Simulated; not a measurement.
C3H8AlIn at 2 levels of theory: results, times and hardware

C3H8AlIn has 13 atoms, and is taken here as neutral and with spin multiplicity 1. A run at the r²SCAN-D4/def2-SVP level (126 basis functions) took 3.9 s, on 2 threads of an Arm Neoverse V1. Every run below took under ten seconds.

Neighbour distances include: In–Al 2.84 Å, In–C 2.72 Å, Al–C 2.07 Å, C–C 1.34 to 1.50 Å. Single points, computed with an electronic-structure code. Each one ran with 2 threads of an Arm Neoverse V1.

Method     Basis                     Energy (hartree)  Wall time  Notes
r²SCAN-D4  def2-SVP (126 functions)  −551.47945        3.9 s      no search from other starts; core potential
HF         STO-3G (59 functions)     −6038.65663       0.66 s

No ratio is drawn from the two times, since the runs differ in settings.

The r²SCAN-D4/def2-SVP run was launched with:
    dft run input.yaml --threads 2 --pin off --max-ram 4350MiB --events-out events.jsonl --progress --plain --runs-dir runs

Times are wall-clock times, each measured once on a host shared with other jobs, which makes it rough. The times of the program are those of a development build of December 2026. Unless noted, its times include a search for a lower state from other starts. The results hold for the settings shown, and need not be converged.
